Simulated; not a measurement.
# CuSi2AsNH9: results and run times by method

CuSi2AsNH9 has 14 atoms, and is taken here as neutral and with spin multiplicity 1. A run at the CCSD(T)/def2-SVP level (158 basis functions) took 46 s, on 4 threads of an Arm Neoverse V1, building on an earlier run.

Neighbour distances include: Cu–As 2.24 Å, Cu–Si 3.02 Å, Cu–N 1.83 Å, Si–N 1.72 Å. Single points, run with an electronic-structure code. Settings: no search from other starts. Each run used 4 threads of an Arm Neoverse V1.

| Method | Basis | Energy (hartree) | Correlation energy (hartree) | HOMO–LUMO gap (eV) | Wall time | Notes |
| --- | --- | --- | --- | --- | --- | --- |
| PBE-D4 | def2-TZVP (252 functions) | −4514.69470 | – | 3.29 | 4.0 s | started from an earlier run |
| r²SCAN-D4 | def2-TZVP (252 functions) | −4515.54389 | – | 3.66 | 8.5 s | started from an earlier run |
| HF | STO-3G (68 functions) | −4459.63964 | – | 6.99 | 1.5 s |  |
| CAM-B3LYP-D4 | def2-TZVP (252 functions) | −4515.86849 | – | 7.50 | 9.0 s | started from an earlier run |
| PBE0-D4 | def2-TZVP (252 functions) | −4514.81940 | – | 5.24 | 8.5 s | started from an earlier run |
| MP2 | def2-TZVP (252 functions) | −4511.96415 | −1.19414 | – | 7.5 s | 29 frozen orbitals; started from an earlier run |
| RPA@PBE | def2-TZVP (252 functions) | −4512.46949 | −1.81982 | – | 11 s | 29 frozen orbitals; started from an earlier run |
| CCSD(T) | def2-SVP (158 functions) | −4511.00353 | −1.01545 | – | 46 s | 29 frozen orbitals; started from an earlier run |

No ratio to PBE-D4/def2-TZVP is drawn for the higher levels, because of different settings or a start from an earlier run.

The CCSD(T)/def2-SVP run was launched with `dft run in.yaml --threads 4 --pin off --events-out ev --progress --plain --max-ram 8704MiB`.

Times are wall-clock times, each measured once on a host shared with other jobs, which makes it rough. The program was a development build of December 2026, and later builds may differ in speed. The results hold for the settings shown, and need not be converged.
